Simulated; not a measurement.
# Timings for C2HS: PBE, CCSD(T) and more

C2HS has 4 atoms, and is taken here as neutral and with spin multiplicity 2. A run at the CCSD(T)/def2-TZVPP level (118 basis functions) finished in 17 s, on 2 threads of an Intel Xeon Platinum 8259CL (Cascade Lake). Every run below took under a minute.

Neighbour distances: C–S 1.62 Å, C–C 1.28 Å, S–H 1.36 Å. Single points, run with an electronic-structure code. Settings: def2-TZVPP (118 functions); unrestricted. Each run used 2 threads of an Intel Xeon Platinum 8259CL (Cascade Lake).

| Method | Energy (hartree) | Correlation energy (hartree) | Wall time | Notes |
| --- | --- | --- | --- | --- |
| PBE-D4 | −474.60147 | – | 2.6 s |  |
| r²SCAN-D4 | −474.79403 | – | 5.5 s |  |
| B3LYP-D4 | −474.89152 | – | 2.9 s |  |
| PBE0-D4 | −474.63106 | – | 3.4 s |  |
| ωB97M-V | −474.81773 | – | 8.0 s |  |
| CCSD(T) | −474.21831 | −0.48907 | 17 s | 7 frozen orbitals |

No ratio to PBE-D4 is drawn for the higher levels, because of different settings or searches for a lower state.

Neighbour distances at the start: C–S 1.70 Å, C–C 1.22 Å, S–H 1.34 Å. Geometry optimisations, computed with an electronic-structure code. Settings: unrestricted.

| Method | Basis | Energy (hartree) | Dipole (D) | Wall time | Hardware |
| --- | --- | --- | --- | --- | --- |
| r²SCAN-D4 | 6-31G (33 functions) | −474.66711 | 3.49 | 26 s | 1 thread, Arm Neoverse V1 |
| PBE0-D4 | def2-TZVP (105 functions) | −474.63051 | 4.58 | 44 s | 2 threads, Intel Xeon Platinum 8259CL (Cascade Lake) |

No cost ratio is given, since the runs differ in hardware and settings.

The CCSD(T)/def2-TZVPP run was launched with `dft run in.yaml --threads 2 --pin off --events-out ev --progress --plain --max-ram 4352MiB`.

Times are wall-clock times, each measured once on a host shared with other jobs, which makes it rough. The times of the program are those of a development build of December 2026. Unless noted, its times include a search for a lower state from other starts. The results hold for the settings shown, and need not be converged.
